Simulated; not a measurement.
# BPH at 2 levels of theory: results, times and hardware

BPH (SMILES [BH-]#P) has 3 atoms, and is taken here with a charge of −1 and with spin multiplicity 3, which need not be its ground state. A run at the PBE0/def2-TZVPD level (89 basis functions) finished in 46 s, on 1 thread of an Intel Xeon at 2.5 GHz (Skylake/Cascade Lake).

Neighbour distances: B–P 1.68 Å, B–H 1.21 Å. Single point, run with an electronic-structure code. Settings: def2-TZVPD (89 functions); unrestricted. PBE0 took 46 s on 1 thread of an Intel Xeon at 2.5 GHz (Skylake/Cascade Lake). Result: energy −366.54148 hartree.

Another geometry was used too. Neighbour distances: B–P 1.66 Å, B–H 1.17 Å. Single point, computed with an electronic-structure code. Settings: def2-SVPD (52 functions); unrestricted; no search from other starts. r²SCAN-D4 took 2.7 s on 1 thread of an Intel Xeon at 2.5 GHz (Skylake/Cascade Lake). Result: energy −366.51517 hartree.

The PBE0/def2-TZVPD run was launched with `dft run input.yaml --threads 1 --pin off --max-ram 2610MiB --events-out events.jsonl --progress --plain --runs-dir runs`.

Each time is the wall time of a single run on a host shared with other jobs, which makes it rough. The program was a development build of December 2026, and later builds may differ in speed. Unless noted, its times include a search for a lower state from other starts. The results hold for the settings shown, and need not be converged.
